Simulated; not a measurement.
# Timings for In2H6O6: PBE and PBE0

In2H6O6 has 14 atoms, and is taken here with a charge of +1 and with spin multiplicity 2. A run at the PBE0-D4/def2-TZVP level (322 basis functions) needed 6.5 s, on 4 threads of an AMD EPYC 9R45 (Zen 5), building on an earlier run. Every run below took under ten seconds.

Neighbour distances include: In–In 3.14 Å, In–O 2.08 to 2.49 Å, O–O 1.26 to 1.40 Å, In–H 1.67 to 1.69 Å. Single points, run with an electronic-structure code. Settings: def2-TZVP (322 functions); unrestricted; no search from other starts; core potential; started from an earlier run. Each one ran with 4 threads of an AMD EPYC 9R45 (Zen 5).
- PBE-D4: 3.1 s; energy −834.66846 hartree
- PBE0-D4: 6.5 s; energy −834.63656 hartree

No ratio is drawn from the two times, because of a start from an earlier run.

The PBE0-D4 run was launched with `dft run in.yaml --threads 4 --pin off --events-out ev --progress --plain --max-ram 4787MiB`.

Times are wall-clock times, each measured once on a shared host, where other jobs can slow it. The times of the program are those of a development build of December 2026. Results belong to these settings; their convergence is not shown here.
